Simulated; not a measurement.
# The cost of calculations on CH3W

CH3W has 5 atoms, and is taken here with a charge of +1 and with spin multiplicity 1. A run at the CCSDT(Q)/def2-TZVPP level (129 basis functions) finished in 80 s, on one NVIDIA H100 GPU and 2 threads of an AMD EPYC 7R13 (Zen 3). Every run below took under five minutes.

Neighbour distances: W–C 1.92 Å, W–H 2.00 Å, C–H 1.10 to 1.18 Å. Single points, computed with an electronic-structure code. Settings: core potential.

| Method | Basis | Energy (hartree) | Correlation energy (hartree) | Wall time | Hardware | Notes |
| --- | --- | --- | --- | --- | --- | --- |
| PBE | def2-TZVPP (129 functions) | −106.54689 | – | 12 s | 1 × NVIDIA H100 + 2 threads, AMD EPYC 7R13 (Zen 3) | unrestricted |
| B97M-V | def2-TZVPP (129 functions) | −106.56216 | – | 22 s | 1 × NVIDIA H100 + 2 threads, AMD EPYC 7R13 (Zen 3) | unrestricted |
| r²SCAN | def2-TZVPP (129 functions) | −106.58516 | – | 20 s | 1 × NVIDIA H100 + 2 threads, AMD EPYC 7R13 (Zen 3) | unrestricted; also forces |
| HF | def2-TZVPP (129 functions) | −105.65186 | – | 31 s | 1 thread, AMD EPYC 7R13 (Zen 3) | unrestricted |
| B3LYP | def2-TZVPP (129 functions) | −106.59812 | – | 11 s | 1 × NVIDIA H100 + 2 threads, AMD EPYC 7R13 (Zen 3) | unrestricted |
| PBE0 | def2-SVP (61 functions) | −106.45304 | – | 22 s | 1 thread, Arm Neoverse V1 | unrestricted |
| ωB97M-V | def2-TZVPP (129 functions) | −106.44502 | – | 55 s | 1 × NVIDIA H100 + 2 threads, AMD EPYC 7R13 (Zen 3) | unrestricted; also forces |
| B2PLYP | def2-TZVPP (129 functions) | −106.33350 | – | 27 s | 1 × NVIDIA H100 + 2 threads, AMD EPYC 7R13 (Zen 3) | 5 frozen orbitals; unrestricted |
| RPA@PBE | def2-TZVPP (129 functions) | −106.15616 | −0.53739 | 19 s | 1 × NVIDIA H100 + 2 threads, AMD EPYC 7R13 (Zen 3) | 5 frozen orbitals; unrestricted |
| CCSD(T) | def2-SVP (61 functions) | −105.82992 | −0.29610 | 21 s | 1 thread, Arm Neoverse V1 | 5 frozen orbitals |
| CCSDT(Q) | def2-TZVPP (129 functions) | −105.95656 | −0.36518 | 80 s | 1 × NVIDIA H100 + 2 threads, AMD EPYC 7R13 (Zen 3) | 5 frozen orbitals |

No ratio to PBE/def2-TZVPP is drawn for the higher levels, because of different hardware or settings or searches for a lower state. ⟨S²⟩ of the unrestricted determinant reaches 1.97, against 0.00 for a pure spin state.

The CCSDT(Q)/def2-TZVPP run was launched with `dft run in.yaml --threads 2 --pin off --events-out ev --progress --plain --max-ram 24576MiB --backend cuda --devices 0, --max-vram 18GiB`.

Each time is the wall time of a single run on a host shared with other jobs, which makes it rough. Other jobs may have used the GPU too. The times of the program are those of a development build of December 2026. Unless noted, its times include a search for a lower state from other starts. The results hold for the settings shown, and need not be converged.
